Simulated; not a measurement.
# What PBE and CCSD(T) cost for Be2S

Be2S has 3 atoms, and is taken here as neutral and with spin multiplicity 5, which need not be its ground state. A run at the CCSD(T)/def2-TZVPP level (80 basis functions) needed 1.3 s, on 4 threads of an Arm Neoverse V1, building on an earlier run. Every run below took under ten seconds.

Neighbour distances: Be–S 2.08 Å, Be–Be 2.39 Å. Single points, run with an electronic-structure code. Settings: unrestricted; started from an earlier run. Hardware for each run: 4 threads of an Arm Neoverse V1.

| Method | Basis | Energy (hartree) | Correlation energy (hartree) | Wall time | Notes |
| --- | --- | --- | --- | --- | --- |
| BLYP-D4 | def2-TZVP (75 functions) | −427.50581 | – | 0.70 s | no search from other starts |
| PBE-D4 | def2-TZVP (75 functions) | −427.28849 | – | 0.60 s | no search from other starts |
| r²SCAN-D4 | def2-TZVP (75 functions) | −427.48301 | – | 1.5 s | no search from other starts |
| HF | def2-TZVP (75 functions) | −426.70806 | – | 0.35 s | no search from other starts |
| CAM-B3LYP-D4 | def2-TZVP (75 functions) | −427.49335 | – | 1.1 s | no search from other starts |
| HSE06-D4 | def2-TZVP (75 functions) | −427.32403 | – | 0.75 s | no search from other starts |
| PBE0-D4 | def2-TZVP (75 functions) | −427.33424 | – | 0.85 s |  |
| B2PLYP | def2-TZVP (75 functions) | −427.36372 | – | 0.90 s | 5 frozen orbitals; no search from other starts |
| MP2 | def2-TZVP (75 functions) | −426.93687 | −0.22881 | 0.25 s | 5 frozen orbitals; no search from other starts |
| RPA@PBE | def2-TZVP (75 functions) | −427.16191 | −0.47571 | 0.81 s | 5 frozen orbitals; no search from other starts |
| CCSD(T) | def2-TZVPP (80 functions) | −426.98400 | −0.27589 | 1.3 s | 5 frozen orbitals; no search from other starts |

No ratio to PBE-D4/def2-TZVP is drawn for the higher levels, because of different settings or a start from an earlier run.

The CCSD(T)/def2-TZVPP run was launched with `dft run in.yaml --threads 4 --pin off --events-out ev --progress --plain --max-ram 3916MiB`.

Times are wall-clock times, each measured once on a host shared with other jobs, which makes it rough. The program was a development build of December 2026, and later builds may differ in speed. Unless noted, its times include a search for a lower state from other starts. Results belong to these settings; their convergence is not shown here.
